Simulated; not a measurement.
# What PBE and r²SCAN cost for Cr2HgO4

The system is a crystal of composition Cr2HgO4. A run at the r²SCAN level (14 atoms, 7×7×7 k mesh) needed 3.0 min, on 1 thread of an Intel Xeon Platinum 8488C (Sapphire Rapids), building on an earlier run.

Starting cell: 14 atoms, space group I4_1/amd, edges of 6.119 Å, angles of 117°, 117° and 95.2°, 12.03 Å³ per atom. Relaxation of cell and atoms, computed with an electronic-structure code. Further output: DOS, Bader charges, populations and fields on a grid. Settings: plane waves to 420 eV with PAW; a 4×4×4 k mesh; spin-polarised; symmetry off; started from an earlier run. PBE took 31 min on 2 threads of an AMD EPYC 7R43 (Zen 3). Result: relaxed volume 11.98 Å³/atom, gap 0.37 eV.

Another cell: 14 atoms, space group I4_1/amd, edges of 6.231, 6.231 and 6.332 Å, angles of 60.5°, 60.5° and 90°, 12.61 Å³ per atom. Single point with forces, stress, bands on a path, DOS, Bader charges, populations and fields on a grid, run with an electronic-structure code. Settings: plane waves to 500 eV with PAW; a 7×7×7 k mesh; no spin polarisation; started from an earlier run. r²SCAN took 3.0 min on 1 thread of an Intel Xeon Platinum 8488C (Sapphire Rapids). Result: no gap, pressure −18.9 GPa, largest force 3.439 eV/Å.

The forces show that the atoms are well away from equilibrium.

The r²SCAN run was launched with `dft run input.yaml --threads 1 --pin off --max-ram 2560MiB --backend cpu --events-out ev --progress --plain --runs-dir out`.

Each time is the wall time of a single run on a shared host, where other jobs can slow it. The times of the program are those of a development build of December 2026. Gaps are read on the k mesh, which can miss the band edges. The results hold for the settings shown, and need not be converged.
